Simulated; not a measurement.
Timings for Si2H3OF: PBE, CCSD(T) and more

Si2H3OF (SMILES O=[Si](F)[SiH3]) has 7 atoms, and is taken here as neutral and with spin multiplicity 1. A run at the CCSD(T)/def2-TZVPP level (188 basis functions) took 51 s, on 2 threads of an Arm Neoverse V2. Every run below took under a minute.

Neighbour distances: Si–Si 2.34 Å, Si–F 1.59 Å, Si–O 1.51 Å, Si–H 1.48 Å. Single points, computed with an electronic-structure code. Settings: def2-TZVPP (188 functions). Each one ran with 2 threads of an Arm Neoverse V2.

Method     Energy (hartree)  Correlation energy (hartree)  HOMO–LUMO gap (eV)  Wall time  Notes
PBE-D4     −755.55604        –                             –                   1.8 s
r²SCAN-D4  −755.89438        –                             –                   3.8 s
B3LYP-D4   −756.07587        –                             –                   2.7 s
PBE0-D4    −755.60299        –                             6.43                2.5 s
ωB97M-V    −755.93313        –                             –                   8.5 s
CCSD(T)    −754.85319        −0.77437                      –                   51 s       12 frozen orbitals

At the same numerical settings on the same kind of machine, r²SCAN-D4 took about 2.1 times as long as PBE-D4, ωB97M-V about 4.9 times and CCSD(T) about 29 times.

The CCSD(T) run was launched with:
    dft run in.yaml --threads 2 --pin off --events-out ev --progress --plain --max-ram 4352MiB

Times are wall-clock times, each measured once on a shared host, where other jobs can slow it. The program was a development build of December 2026, and later builds may differ in speed. Unless noted, its times include a search for a lower state from other starts. The results hold for the settings shown, and need not be converged.
